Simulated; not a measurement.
# CH8SiSn at 2 levels of theory: results, times and hardware

CH8SiSn (SMILES [SiH3][CH2][SnH3]) has 11 atoms, and is taken here as neutral and with spin multiplicity 3, which need not be its ground state. A run at the revPBE0/def2-TZVPP level (235 basis functions) finished in 10 s, on 4 threads of an Arm Neoverse V1. Every run below took under a minute.

Neighbour distances include: Sn–C 2.15 Å, Si–C 1.86 Å, Sn–H 1.71 Å, Si–H 1.49 Å. Single points, computed with an electronic-structure code. Settings: unrestricted; core potential. Each one ran with 4 threads of an Arm Neoverse V1.
- RPBE-D3(BJ) (def2-mTZVP, 101 functions): 5.5 s; energy −546.54479 hartree
- revPBE0 (def2-TZVPP, 235 functions; scalar-relativistic; also forces): 10 s; energy −547.00544 hartree, dipole 2.71 D

No ratio is drawn from the two times, since the runs differ in settings.

The revPBE0/def2-TZVPP run was launched with `dft run in.yaml --threads 4 --pin off --events-out ev --progress --plain --max-ram 10444MiB`.

Times are wall-clock times, each measured once on a shared host, where other jobs can slow it. The program was a development build of December 2026, and later builds may differ in speed. Unless noted, its times include a search for a lower state from other starts. Results belong to these settings; their convergence is not shown here.
